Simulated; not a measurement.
The cost of calculations on AlSi2H4F

AlSi2H4F (SMILES [F][AlH][SiH2][SiH]) has 8 atoms, and is taken here as neutral and with spin multiplicity 1. A run at the r²SCAN-D4/def2-SVP level (88 basis functions) finished in 4.5 s, on 1 thread of an Intel Xeon at 2.5 GHz (Skylake/Cascade Lake). Every run below took under ten seconds.

Neighbour distances include: Si–Si 2.30 Å, Al–Si 2.42 Å, Al–F 1.66 Å, Si–H 1.50 Å. Single points, run with an electronic-structure code. Each one ran with 1 thread of an Intel Xeon at 2.5 GHz (Skylake/Cascade Lake).

Method     Basis                    Energy (hartree)  HOMO–LUMO gap (eV)  Wall time  Notes
r²SCAN-D4  def2-SVP (88 functions)  −923.18211        1.51                4.5 s      no search from other starts
HF         STO-3G (36 functions)    −910.54335        –                   0.66 s

No ratio is drawn from the two times, since the runs differ in settings.

The r²SCAN-D4/def2-SVP run was launched with:
    dft run input.yaml --threads 1 --pin off --max-ram 2610MiB --events-out events.jsonl --progress --plain --runs-dir runs

Times are wall-clock times, each measured once on a host shared with other jobs, which makes it rough. The program was a development build of December 2026, and later builds may differ in speed. Unless noted, its times include a search for a lower state from other starts. The results hold for the settings shown, and need not be converged.
